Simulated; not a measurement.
# Timings for C6H20AlNSi: PBE, CCSD(T) and more

C6H20AlNSi has 29 atoms, and is taken here as neutral and with spin multiplicity 1. A run at the CCSD(T)/def2-TZVPP level needed 1.7 min, on one NVIDIA H100 GPU and 4 threads of an AMD EPYC 7R13 (Zen 3).

Neighbour distances include: Si–N 1.80 Å, Al–N 2.10 Å, Al–C 1.99 Å, C–C 1.53 Å. Single points, computed with an electronic-structure code. Settings: def2-TZVPP. Each run used one NVIDIA H100 GPU and 4 threads of an AMD EPYC 7R13 (Zen 3).

| Method | Energy (hartree) | Dipole (D) | Wall time | Notes |
| --- | --- | --- | --- | --- |
| PBE-D4 | −826.83740 | 3.68 | 4.3 s | also forces |
| r²SCAN-D4 | −827.29787 | 3.77 | 5.2 s | also forces |
| B3LYP-D4 | −827.63629 | 3.83 | 4.1 s | also forces |
| PBE0-D4 | −826.94601 | 3.80 | 4.1 s | also forces |
| ωB97M-V | −827.31164 | 3.84 | 8.2 s | also forces |
| PBE-QIDH | −826.71845 | – | 4.9 s |  |
| MP2 | −825.83890 | – | 3.5 s |  |
| CCSD(T) | −826.01231 | – | 1.7 min |  |

No ratio to PBE-D4 is drawn for the higher levels, because of different settings or a GPU on a shared host.

Times are wall-clock times, each measured once on a host shared with other jobs, which makes it rough. Other jobs may have used the GPU too. The times of the program are those of a development build of December 2026. Unless noted, its times include a search for a lower state from other starts. The results hold for the settings shown, and need not be converged.
